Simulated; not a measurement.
# How long does r²SCAN take for SnC4?

The system is a crystal of composition SnC4. A run at the r²SCAN level (10 atoms, 6×6×4 k mesh) took 57 s, on 1 thread of an Intel Xeon at 2.5 GHz (Skylake/Cascade Lake). Every run below took under a minute.

Cell: 10 atoms, space group P3m1, edges of 4.917, 4.917 and 9.255 Å, angles of 90°, 90° and 120°, 19.38 Å³ per atom. Single points with forces and stress, computed with an electronic-structure code. Settings: a 6×6×4 k mesh; no spin polarisation. Hardware for each run: 1 thread of an Intel Xeon at 2.5 GHz (Skylake/Cascade Lake).

| Method | Basis | Gap (eV) | Pressure (GPa) | Largest force (eV/Å) | Wall time |
| --- | --- | --- | --- | --- | --- |
| PBE | PAW, 420 eV | none | 0.0 | 0.008 | 25 s |
| r²SCAN | PAW, 500 eV | none | −2.0 | 0.090 | 57 s |

No ratio is drawn from the two times, since the runs differ in settings.

The r²SCAN run was launched with `dft run input.yaml --threads 1 --pin off --max-ram 2560MiB --backend cpu --events-out ev --progress --plain --runs-dir out`.

Each time is the wall time of a single run on a host shared with other jobs, which makes it rough. The times of the program are those of a development build of December 2026. The results hold for the settings shown, and need not be converged.
